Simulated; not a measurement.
# What PBE and CCSD(T) cost for ZnBH2

ZnBH2 (SMILES [BH2][Zn]) has 4 atoms, and is taken here as neutral and with spin multiplicity 2. A run at the CCSD(T)/def2-TZVPP level (123 basis functions) took 34 s, on 2 threads of an Arm Neoverse V1.

Neighbour distances: Zn–B 2.14 Å, B–H 1.20 Å. Single points, computed with an electronic-structure code. Settings: def2-TZVPP (123 functions); unrestricted. Each run used 2 threads of an Arm Neoverse V1.
- PBE-D4: 3.0 s; energy −1805.04893 hartree
- r²SCAN-D4: 7.5 s; energy −1805.32532 hartree
- B3LYP-D4: 3.9 s; energy −1805.42591 hartree
- PBE0-D4: 3.7 s; energy −1805.07140 hartree
- ωB97M-V: 17 s; energy −1805.23592 hartree
- CCSD(T) (10 frozen orbitals): 34 s; energy −1804.15756 hartree, correlation energy −0.58028 hartree

No ratio to PBE-D4 is drawn for the higher levels, because of different settings or searches for a lower state.

The CCSD(T) run was launched with `dft run in.yaml --threads 2 --pin off --events-out ev --progress --plain --max-ram 4352MiB`.

Times are wall-clock times, each measured once on a host shared with other jobs, which makes it rough. The program was a development build of December 2026, and later builds may differ in speed. Unless noted, its times include a search for a lower state from other starts. The results hold for the settings shown, and need not be converged.
